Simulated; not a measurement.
# The cost of calculations on GeH4ClF

GeH4ClF has 7 atoms, and is taken here as neutral and with spin multiplicity 1. A geometry optimisation at the PBE0/def2-SVP level (84 basis functions) took 16 s, on 2 threads of an Intel Xeon 6975P-C (Granite Rapids). Every run below took under a minute.

Neighbour distances at the start: Ge–Cl 2.15 Å, Ge–F 1.71 Å, Ge–H 1.52 to 1.53 Å, H–H 0.72 Å. No bond of normal length joins GeH2ClF and H2, which come within 2.13 Å. Geometry optimisation, run with an electronic-structure code. Settings: def2-SVP (84 functions). PBE0 took 16 s on 2 threads of an Intel Xeon 6975P-C (Granite Rapids). Result: energy −2638.48762 hartree, dipole 2.39 D.

Neighbour distances at the start: Ge–Cl 2.17 Å, Ge–F 1.72 Å, Ge–H 1.54 to 1.55 Å, H–H 0.72 Å. No bond of normal length joins GeH2ClF and H2, which come within 2.13 Å. Geometry optimisation, run with an electronic-structure code. Settings: def2-SVP (84 functions). PBE took 19 s on 2 threads of an Arm Neoverse V1. Result: energy −2638.38972 hartree, dipole 2.25 D.

The PBE0 run was launched with `dft run input.yaml --threads 2 --pin off --max-ram 3072MiB --backend cpu --events-out ev --progress --plain --runs-dir out`.

Each time is the wall time of a single run on a host shared with other jobs, which makes it rough. The program was a development build of December 2026, and later builds may differ in speed. Unless noted, its times include a search for a lower state from other starts. The results hold for the settings shown, and need not be converged.
